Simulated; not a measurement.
# C3H7BCa: results and run times by method

C3H7BCa has 12 atoms, and is taken here as neutral and with spin multiplicity 1. A run at the r²SCAN-D4/def2-SVP level (115 basis functions) finished in 3.3 s, on 2 threads of an Arm Neoverse V1. Every run below took under ten seconds.

Neighbour distances include: Ca–C 2.70 Å, Ca–B 2.27 Å, C–C 1.35 to 1.48 Å, B–C 1.55 Å. Single points, run with an electronic-structure code. Hardware for each run: 2 threads of an Arm Neoverse V1.

| Method | Basis | Energy (hartree) | Wall time | Notes |
| --- | --- | --- | --- | --- |
| r²SCAN-D4 | def2-SVP (115 functions) | −820.57940 | 3.3 s | no search from other starts |
| HF | STO-3G (40 functions) | −810.52743 | 0.22 s |  |

No ratio is drawn from the two times, since the runs differ in settings.

The r²SCAN-D4/def2-SVP run was launched with `dft run input.yaml --threads 2 --pin off --max-ram 4350MiB --events-out events.jsonl --progress --plain --runs-dir runs`.

Each time is the wall time of a single run on a host shared with other jobs, which makes it rough. The program was a development build of December 2026, and later builds may differ in speed. Unless noted, its times include a search for a lower state from other starts. The results hold for the settings shown, and need not be converged.
